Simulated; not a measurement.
# What PBEsol and HSE06 cost for Zn32S31Cl

The system is a supercell of composition Zn32S31Cl with a charge of −1 per cell. A run at the HSE06 level (64 atoms, 1×1×1 shifted k mesh) took 23 s, on one NVIDIA GB200 GPU and 8 threads of an Arm Neoverse V2.

Cell: 64 atoms, edges of 10.713 Å, angles of 90°, 19.21 Å³ per atom. Single point with forces, populations and analysis of states, computed with an electronic-structure code. Settings: plane waves to 420 eV with PAW; a 1×1×1 shifted k mesh; no spin polarisation; symmetry off. HSE06 took 23 s on one NVIDIA GB200 GPU and 8 threads of an Arm Neoverse V2. Result: largest force 0.097 eV/Å.

At one k point in this cell, the results of HSE06 may be off.

Starting cell: 64 atoms, edges of 10.713 Å, angles of 90°, 19.21 Å³ per atom. Its atoms' positions may differ from those above. Relaxation of the atoms, computed with an electronic-structure code. Further output: populations. Settings: plane waves to 420 eV with PAW; a 1×1×1 shifted k mesh; no spin polarisation; symmetry off. PBEsol took 4.0 s on one NVIDIA GB200 GPU and 8 threads of an Arm Neoverse V2. Result: gap 0.40 eV.

The HSE06 run was launched with `dft run in.yaml --threads 8 --pin off --max-ram 118750MiB --runs-dir r --events-out ev --progress --plain --backend cuda --devices 0, --max-vram 170GiB`.

Each time is the wall time of a single run on a host shared with other jobs, which makes it rough. Other jobs may have used the GPU too. The times of the program are those of a development build of December 2026. Gaps lie between the cell's highest filled and lowest empty level on the k mesh. Results belong to these settings; their convergence is not shown here.
